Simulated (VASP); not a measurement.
# Li4C: results and run times by method

The system is a slab of composition Li4C. A run at the r²SCAN level (5 atoms, 15×15×1 k mesh) needed 45 min in VASP, with 1 MPI rank on an Intel Xeon.

Cell: 5 atoms, edges of 3.011, 3.011 and 26.376 Å, angles of 90°, 90° and 109.5°. Single point with forces, stress and fields on a grid, run with VASP 6.6.1. Settings: plane waves to 720 eV with PAW (C, Li_sv); a 15×15×1 k mesh; no spin polarisation. r²SCAN took 45 min with 1 MPI rank on an Intel Xeon. Result: no gap, largest force 0.103 eV/Å.

The time of r²SCAN includes a first step with PBE, which took 11 min.

Another structure of this composition: 5 atoms, edges of 3.111, 3.111 and 26.640 Å, angles of 90°, 90° and 120°. Single point with forces and stress, run with VASP 6.6.1. Settings: plane waves to 650 eV with PAW (C, Li_sv); a 6×6×1 k mesh; no spin polarisation. PBEsol took 95 s with 1 MPI rank on an Intel Xeon. Result: no gap, largest force 0.369 eV/Å.

Each step of the r²SCAN run was launched with `mpirun -np 1 vasp_std > vasp.out`.

Each time is the wall time of a single run on a shared host, where other jobs can slow it. The results hold for the settings shown, and need not be converged.
